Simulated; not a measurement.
# The cost of calculations on C6H5NO

C6H5NO (SMILES C#Cc1[nH]ccc1O) has 13 atoms, and is taken here as neutral and with spin multiplicity 1. A run at the CCSD(T)/def2-SVP level (137 basis functions) took 77 s, on 2 threads of an Intel Xeon at 2.5 GHz (Skylake/Cascade Lake).

Neighbour distances include: C–O 1.34 Å, C–N 1.35 to 1.38 Å, C–C 1.22 to 1.42 Å, O–H 0.96 Å. Single points, computed with an electronic-structure code. Each run used 2 threads of an Intel Xeon at 2.5 GHz (Skylake/Cascade Lake).
- MP2 (def2-TZVPP, 318 functions; 8 frozen orbitals): 36 s; energy −360.84845 hartree, correlation energy −1.36958 hartree
- CCSD(T) (def2-SVP, 137 functions; 8 frozen orbitals): 77 s; energy −360.26899 hartree, correlation energy −1.19759 hartree

No cost ratio is given, since the runs differ in settings.

Another geometry was used too. Neighbour distances include: C–O 1.36 Å, C–N 1.35 to 1.37 Å, C–C 1.20 to 1.41 Å, O–H 0.96 Å. Single point, run with an electronic-structure code. Settings: def2-SVP (137 functions); no search from other starts. r²SCAN-D4 took 5.7 s on 2 threads of an Intel Xeon at 2.5 GHz (Skylake/Cascade Lake). Result: energy −361.07024 hartree, HOMO–LUMO gap 4.20 eV.

The CCSD(T)/def2-SVP run was launched with `dft run input.yaml --threads 2 --pin off --max-ram 5220MiB --events-out events.jsonl --progress --plain --runs-dir runs`.

Times are wall-clock times, each measured once on a shared host, where other jobs can slow it. The times of the program are those of a development build of December 2026. Unless noted, its times include a search for a lower state from other starts. Results belong to these settings; their convergence is not shown here.
